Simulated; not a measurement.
C3HSi: results and run times by method

C3HSi (SMILES C#CC#[Si+]) has 5 atoms, and is taken here with a charge of +1 and with spin multiplicity 1. A run at the CCSD(T)/def2-TZVPP level (149 basis functions) needed 76 s, on 2 threads of an AMD EPYC 7B13 (Zen 3).

Neighbour distances: Si–C 1.77 Å, C–C 1.24 to 1.30 Å, C–H 1.07 Å. Single points, computed with an electronic-structure code. Settings: def2-TZVPP (149 functions). Each run used 2 threads of an AMD EPYC 7B13 (Zen 3).

Method     Energy (hartree)  Correlation energy (hartree)  HOMO–LUMO gap (eV)  Wall time  Notes
PBE-D4     −403.66526        –                             –                   31 s
r²SCAN-D4  −403.85097        –                             –                   83 s
B3LYP-D4   −403.98465        –                             –                   16 s
PBE0-D4    −403.68302        –                             1.57                26 s
ωB97M-V    −403.89783        –                             –                   2.0 min
CCSD(T)    −403.24628        −0.55274                      –                   76 s       8 frozen orbitals

At the same numerical settings on the same kind of machine, r²SCAN-D4 took about 2.7 times as long as PBE-D4, ωB97M-V about 3.9 times and CCSD(T) about 2.4 times.

The CCSD(T) run was launched with:
    dft run in.yaml --threads 2 --pin off --events-out ev --progress --plain --max-ram 4352MiB

Times are wall-clock times, each measured once on a host shared with other jobs, which makes it rough. The program was a development build of December 2026, and later builds may differ in speed. Unless noted, its times include a search for a lower state from other starts. Results belong to these settings; their convergence is not shown here.
